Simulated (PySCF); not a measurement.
# C3H8B2F3N: results and run times by method

C3H8B2F3N (SMILES BNB(C)CC(F)(F)F) has 17 atoms, and is taken here as neutral and with spin multiplicity 1. An NMR calculation at the PBE0/def2-SVP level (166 basis functions) finished in 32 s in PySCF, on 1 thread of an Arm Neoverse N1. Every run below took under five minutes.

Neighbour distances include: C–F 1.34 to 1.35 Å, B–N 1.41 Å, C–C 1.51 Å, B–C 1.57 to 1.62 Å. NMR calculations, computed with PySCF 2.14.0 (with in-house routines). Settings: density fitting. Hardware for each run: 1 thread of an Arm Neoverse N1.
- revPBE (pcSseg-1, 193 functions; continuum solvent, dichloromethane; also field gradients): 40 s; mean C shielding 122.4 ppm, mean H shielding 28.45 ppm, HOMO–LUMO gap 5.42 eV
- BHandHLYP (6-31++G**, 210 functions; also fields on a grid): 60 s; mean C shielding 143.5 ppm, mean H shielding 28.95 ppm, HOMO–LUMO gap 10.22 eV
- PBE0 (def2-SVP, 166 functions): 32 s; mean C shielding 139.9 ppm, mean H shielding 28.65 ppm, HOMO–LUMO gap 7.84 eV

No ratio to revPBE/pcSseg-1 is drawn for BHandHLYP/6-31++G** or PBE0/def2-SVP, since the runs differ in settings.

Times are wall-clock times, each measured once on a host shared with other jobs, which makes it rough. The results hold for the settings shown, and need not be converged.
